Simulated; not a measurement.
# How long does CCSD(T) take for ZnF2?

ZnF2 has 3 atoms, and is taken here with a charge of +1 and with spin multiplicity 4, which need not be its ground state. A run at the CCSD(T)/def2-TZVPP level (126 basis functions) needed 18 s, on 2 threads of an Arm Neoverse V2, building on an earlier run.

No bond of normal length joins Zn, F and F, which come within 2.56 Å. Single points, run with an electronic-structure code. Settings: unrestricted; no search from other starts. Each run used 2 threads of an Arm Neoverse V2.

| Method | Basis | Energy (hartree) | Correlation energy (hartree) | Wall time | Notes |
| --- | --- | --- | --- | --- | --- |
| BLYP-D4 | def2-TZVP (110 functions) | −1978.68479 | – | 9.0 s | started from an earlier run |
| PBE-D4 | def2-TZVP (110 functions) | −1978.14288 | – | 7.5 s | started from an earlier run |
| r²SCAN-D4 | def2-TZVP (110 functions) | −1978.50859 | – | 10 s | started from an earlier run |
| HF | STO-3G (28 functions) | −1953.24132 | – | 0.85 s |  |
| B3LYP-D4 | def2-TZVP (110 functions) | −1978.66204 | – | 4.6 s | started from an earlier run |
| BHLYP-D4 | def2-TZVP (110 functions) | −1978.52796 | – | 5.0 s | started from an earlier run |
| r²SCAN0-D4 | def2-TZVP (110 functions) | −1978.46055 | – | 11 s | started from an earlier run |
| B2PLYP | def2-TZVP (110 functions) | −1978.20550 | – | 18 s | 11 frozen orbitals; started from an earlier run |
| MP2 | def2-TZVP (110 functions) | −1977.11605 | −0.76518 | 3.9 s | 11 frozen orbitals; started from an earlier run |
| RPA@PBE | def2-TZVP (110 functions) | −1977.42556 | −1.12895 | 10 s | 11 frozen orbitals; started from an earlier run |
| CCSD(T) | def2-TZVPP (126 functions) | −1977.19692 | −0.84604 | 18 s | 11 frozen orbitals; started from an earlier run |

No ratio to PBE-D4/def2-TZVP is drawn for the higher levels, because of different settings or a start from an earlier run. ⟨S²⟩ of the unrestricted determinant reaches 4.74, against 3.75 for a pure spin state.

The CCSD(T)/def2-TZVPP run was launched with `dft run in.yaml --threads 2 --pin off --events-out ev --progress --plain --max-ram 4352MiB`.

Times are wall-clock times, each measured once on a shared host, where other jobs can slow it. The program was a development build of December 2026, and later builds may differ in speed. Results belong to these settings; their convergence is not shown here.
